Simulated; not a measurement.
# What PBE and r²SCAN cost for TlAs

The system is a crystal of composition TlAs. A run at the r²SCAN level (4 atoms, 6×6×10 k mesh) finished in 99 s, on 1 thread of an Intel Xeon Platinum 8259CL (Cascade Lake). Every run below took under five minutes.

Cell: 4 atoms, space group Pmc2_1, edges of 5.644, 6.140 and 3.562 Å, angles of 90°, 90.1° and 90°, 30.86 Å³ per atom. Single points with forces and stress, computed with an electronic-structure code. Settings: a 6×6×10 k mesh; no spin polarisation. Each one ran with 1 thread of an Intel Xeon Platinum 8259CL (Cascade Lake).

| Method | Basis | Gap (eV) | Pressure (GPa) | Largest force (eV/Å) | Wall time | Notes |
| --- | --- | --- | --- | --- | --- | --- |
| PBE | PAW, 420 eV | none | 0.0 | 0.003 | 3.2 min | also bands on a path, DOS, Bader charges, populations and fields on a grid |
| r²SCAN | PAW, 500 eV | none | −1.2 | 0.296 | 99 s |  |

No ratio is drawn from the two times, since the runs differ in settings.

The r²SCAN run was launched with `dft run input.yaml --threads 1 --pin off --max-ram 2560MiB --backend cpu --events-out ev --progress --plain --runs-dir out`.

Each time is the wall time of a single run on a host shared with other jobs, which makes it rough. The program was a development build of December 2026, and later builds may differ in speed. The results hold for the settings shown, and need not be converged.
